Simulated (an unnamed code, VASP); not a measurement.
# How long does HSE06 take for AlSi48C3H25?

The system is a slab of composition AlSi48C3H25. A run at the HSE06-D3(BJ) level (77 atoms, 1×1×1 k mesh) needed 18 s in the unnamed code, on one NVIDIA H100 GPU and 4 threads of an AMD EPYC 7R13 (Zen 3).

Cell: 77 atoms, edges of 10.862, 10.862 and 23.428 Å, angles of 90°. Single points, run with the unnamed code. Settings: a 1×1×1 k mesh; no spin polarisation. Hardware for each run: one NVIDIA H100 GPU and 4 threads of an AMD EPYC 7R13 (Zen 3).

| Method | Basis | Gap (eV) | Largest force (eV/Å) | Wall time | Notes |
| --- | --- | --- | --- | --- | --- |
| PBE | PAW, 420 eV | 0.51 | 0.390 | 15 s | also forces |
| RPBE | PAW, 420 eV | 0.52 | 0.458 | 9.2 s | also forces |
| r²SCAN | PAW, 500 eV | 0.60 | 0.495 | 7.4 s | also forces |
| HSE06-D3(BJ) | PAW, 420 eV | 0.94 | – | 18 s |  |

No ratio to PBE is drawn for r²SCAN or HSE06-D3(BJ), since the runs differ in settings. The gap is 0.43 eV wider with HSE06-D3(BJ) than with PBE.

Cell: 77 atoms, edges of 10.862, 10.862 and 23.428 Å, angles of 90°. Its atoms' positions may differ from those above. Single points with forces and stress, computed with VASP 6.6.1. Settings: a 1×1×1 k mesh; no spin polarisation.

| Method | Basis | Gap (eV) | Largest force (eV/Å) | Hardware | Notes |
| --- | --- | --- | --- | --- | --- |
| PBE-D3(BJ) | PAW (Al, C, H, Si), 520 eV | – | 0.334 | 1 × NVIDIA H100 + 1 MPI rank, AMD EPYC 7R13 (Zen 3) |  |
| r²SCAN | PAW (Al, C, H, Si), 580 eV | 0.65 | 0.502 | 1 MPI rank, AMD EPYC (Zen 5) |  |
| HSE06-D3(BJ) | PAW (Al, C, H, Si), 520 eV | 1.02 | 0.530 | 4 MPI ranks, Intel Xeon Platinum 8375C (Ice Lake) | PRECFOCK = Fast; also fields on a grid |

Each step of the HSE06-D3(BJ) (VASP) run was launched with `mpirun -np 4 vasp_gam > vasp.out`.

Each time is the wall time of a single run on a shared host, where other jobs can slow it. Other jobs may have used the GPU too. The unnamed code was a development build of December 2026, and later builds may differ in speed. Gaps lie between the cell's highest filled and lowest empty level on the k mesh. Results belong to these settings; their convergence is not shown here.
